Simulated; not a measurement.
# The cost of calculations on Si3Cl

Si3Cl (SMILES Cl[Si]1=[Si]=[Si+]1) has 4 atoms, and is taken here with a charge of +1 and with spin multiplicity 3, which need not be its ground state. A run at the CCSD(T)/def2-TZVP level (148 basis functions) needed 36 s, on 1 thread of an Intel Xeon 6975P-C (Granite Rapids). Every run below took under a minute.

Neighbour distances: Si–Cl 1.99 Å, Si–Si 2.25 to 2.30 Å. Single points, computed with an electronic-structure code. Settings: unrestricted. Hardware for each run: 1 thread of an Intel Xeon 6975P-C (Granite Rapids).
- PBE0 (def2-TZVPD, 175 functions; also forces): 12 s; energy −1327.87063 hartree
- CCSD(T) (def2-TZVP, 148 functions; 20 frozen orbitals): 36 s; energy −1326.53861 hartree, correlation energy −0.52238 hartree

No ratio is drawn from the two times, since the runs differ in settings.

The CCSD(T)/def2-TZVP run was launched with `dft run input.yaml --threads 1 --pin off --max-ram 2610MiB --events-out events.jsonl --progress --plain --runs-dir runs`.

Each time is the wall time of a single run on a host shared with other jobs, which makes it rough. The program was a development build of December 2026, and later builds may differ in speed. Unless noted, its times include a search for a lower state from other starts. Results belong to these settings; their convergence is not shown here.
